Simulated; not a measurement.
# How long does HSE06 take for SnC?

The system is a crystal of composition SnC. A run at the HSE06 level (4 atoms, 4×4×2 k mesh) finished in 19 s, on 4 threads of an Arm Neoverse N1. Every run below took under five minutes.

Cell: 4 atoms, space group Pmma, edges of 2.705, 3.293 and 7.953 Å, angles of 90°, 17.71 Å³ per atom. Single points, computed with an electronic-structure code. Settings: no spin polarisation.

| Method | Basis | k mesh | Gap (eV) | Pressure (GPa) | Largest force (eV/Å) | Wall time | Hardware | Notes |
| --- | --- | --- | --- | --- | --- | --- | --- | --- |
| PBE | PAW, 420 eV | 6×6×2 | none | 1.8 | 0.127 | 1.5 s | 4 threads, Arm Neoverse N1 | also forces and stress |
| r²SCAN | PAW, 500 eV | 8×6×4 | none | – | – | 84 s | 4 threads, Arm Neoverse V1 | also optical spectra |
| HSE06 | PAW, 420 eV | 4×4×2 | none | −1.1 | 0.401 | 19 s | 4 threads, Arm Neoverse N1 | also forces and stress |

No ratio to PBE is drawn for r²SCAN or HSE06, since the runs differ in hardware or settings.

The HSE06 run was launched with `dft run input.yaml --threads 4 --pin off --max-ram 3686MiB --backend cpu --events-out ev --progress --plain --runs-dir out`.

Each time is the wall time of a single run on a shared host, where other jobs can slow it. The program was a development build of December 2026, and later builds may differ in speed. The 4×4×2 mesh is coarse, and a denser one would cost more. Results belong to these settings; their convergence is not shown here.
